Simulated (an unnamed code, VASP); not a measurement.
# NbPO5: results and run times by method

The system is a crystal of composition NbPO5. A run at the HSE06 level (14 atoms, 2×2×4 k mesh) finished in 90 s in the unnamed code, on 4 threads of an AMD EPYC 9R14 (Zen 4).

Cell: 14 atoms, space group P4/nmm, edges of 6.449, 6.449 and 4.075 Å, angles of 90°, 12.10 Å³ per atom. Single points with forces, stress, DOS, Bader charges, populations and fields on a grid, run with the unnamed code. Settings: plane waves to 420 eV with PAW (an earlier set); no spin polarisation. Each one ran with 4 threads of an AMD EPYC 9R14 (Zen 4).
- PBEsol (4×4×8 mesh; also bands on a path): 30 s; gap 3.28 eV, pressure 0.0 GPa, largest force 0.007 eV/Å
- HSE06 (2×2×4 mesh; also bands on a path): 90 s; gap 4.90 eV, pressure −3.0 GPa, largest force 0.772 eV/Å
- PBE0 (2×2×4 mesh): 46 s; gap 5.68 eV, pressure −3.1 GPa, largest force 0.772 eV/Å

No ratio to PBEsol is drawn for HSE06 or PBE0, since the runs differ in settings.

Another cell: 14 atoms, space group P4/n, edges of 6.492, 6.492 and 4.267 Å, angles of 90°, 12.84 Å³ per atom. Single points with forces, stress and field gradients, run with VASP 6.6.1. Settings: plane waves to 520 eV with PAW (Nb_sv, O, P); a 3×3×5 k mesh; no spin polarisation. Hardware for each run: 1 MPI rank on an Intel Xeon Platinum 8375C (Ice Lake).
- PBE: gap 3.29 eV, pressure −3.2 GPa, largest force 0.863 eV/Å
- r²SCAN: gap 3.71 eV, pressure −8.8 GPa, largest force 1.099 eV/Å

The gap is 0.42 eV wider with r²SCAN than with PBE. The forces show that the atoms are well away from equilibrium.

The HSE06 run was launched with `dft run input.yaml --threads 4 --pin off --max-ram 10240MiB --backend cpu --events-out ev --progress --plain --runs-dir out`.

Each time is the wall time of a single run on a shared host, where other jobs can slow it. The times of the unnamed code are those of a development build of December 2026. Gaps are read on the k mesh, which can miss the band edges. Results belong to these settings; their convergence is not shown here.
